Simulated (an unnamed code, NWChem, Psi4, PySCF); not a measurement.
AlSiH5 at 19 levels of theory: results, times and hardware

AlSiH5 (SMILES [AlH2][SiH3]) has 7 atoms, and is taken here as neutral and with spin multiplicity 1.

Neighbour distances: Al–Si 2.42 Å, Si–H 1.48 Å, Al–H 1.57 Å. Single points, run with the unnamed code. Settings: STO-3G (23 functions). Each run used 1 thread of an Arm Neoverse V1.

Method    Energy (hartree)  Correlation energy (hartree)  Wall time  Notes
PBE       −528.28601        –                             1.6 s
SVWN5     −526.27942        –                             0.95 s
r²SCAN    −528.55739        –                             3.3 s
HF        −527.50078        –                             0.14 s
B3LYP     −528.63155        –                             1.4 s
PBE0      −528.37443        –                             1.6 s
ωB97M-V   −528.64036        –                             24 s
B2PLYP    −528.32001        –                             1.9 s      10 frozen orbitals
MP2       −527.57196        −0.07119                      0.16 s     10 frozen orbitals
RPA@PBE   −527.65957        −0.17482                      2.3 s      10 frozen orbitals
CCSD(T)   −527.60654        −0.10576                      0.20 s     10 frozen orbitals
CCSDT     −527.60691        −0.10613                      0.34 s     10 frozen orbitals
CCSDT(Q)  −527.60693        −0.10616                      0.38 s     10 frozen orbitals
CCSDTQ    −527.60694        −0.10617                      3.6 s      10 frozen orbitals
full CI   −527.60694        –                             12 s       10 frozen orbitals

At the same numerical settings on the same kind of machine, ωB97M-V took about 15 times as long as PBE, RPA@PBE about 1.5 times and full CI about 7.6 times. No ratio to PBE is drawn for some of the others, because of different settings or a very short run. CCSDTQ lies 0.40 millihartree below CCSD(T).

The geometry is the same as above. Single points, run with PySCF 2.14.0. Settings: STO-3G (23 functions).

Method   Energy (hartree)  Correlation energy (hartree)  HOMO–LUMO gap (eV)  Dipole (D)  Notes
PBE      −528.28601        –                             6.57                0.47
r²SCAN   −528.55738        –                             7.29                0.48
B3LYP    −528.63155        –                             8.39                0.52
B2PLYP   −528.32001        –                             –                   –           10 frozen orbitals
MP2      −527.57196        −0.07119                      –                   –           10 frozen orbitals
CISD     −527.59976        −0.09898                      –                   –           10 frozen orbitals
CCSD(T)  −527.60654        −0.10576                      –                   –           10 frozen orbitals
CCSDTQ   −527.60694        −0.10617                      –                   –           10 frozen orbitals

CCSDTQ lies 0.40 millihartree below CCSD(T).

The geometry is the same as above. Single points, run with Psi4 1.11.

Method    Basis                        Energy (hartree)  Correlation energy (hartree)  HOMO–LUMO gap (eV)  Dipole (D)  Notes
r²SCAN    def2-SVPD (88 functions)     −534.66080        –                             4.49                0.11        also forces
ωB97X-D3  jun-cc-pVTZ (156 functions)  −534.90266        –                             9.68                0.06
MP2       pcseg-2 (138 functions)      −533.94862        −0.20787                      –                   –           10 frozen orbitals
CCSD(T)   aug-cc-pVDZ (99 functions)   −533.96316        −0.23553                      –                   –           10 frozen orbitals

No ratio to r²SCAN/def2-SVPD is drawn for ωB97X-D3/jun-cc-pVTZ, MP2/pcseg-2 or CCSD(T)/aug-cc-pVDZ, since the runs differ in hardware and settings.

The geometry is the same as above. Single points, run with NWChem 7.3.0.

Method  Basis                     Energy (hartree)  Correlation energy (hartree)  HOMO–LUMO gap (eV)  Dipole (D)  Notes
rSCAN   3-21G (36 functions)      −532.02937        –                             4.54                0.14        also forces
HF      3-21G (36 functions)      −530.84071        –                             11.09               0.38        also forces
B3LYP   6-31G* (48 functions)     −534.90280        –                             5.46                0.09        Cartesian functions; also forces
MP3     SBKJC-VDZ (26 functions)  −8.57282          −0.10593                      –                   –           core potential; Cartesian functions

No ratio to rSCAN/3-21G is drawn for B3LYP/6-31G* or MP3/SBKJC-VDZ, since the runs differ in hardware or settings.

The CCSD(T)/aug-cc-pVDZ run was launched with:
    psi4 input.dat output.dat -n 1

Times are wall-clock times, each measured once on a host shared with other jobs, which makes it rough. The times of the unnamed code are those of a development build of December 2026. Unless noted, its times include a search for a lower state from other starts. Results belong to these settings; their convergence is not shown here.
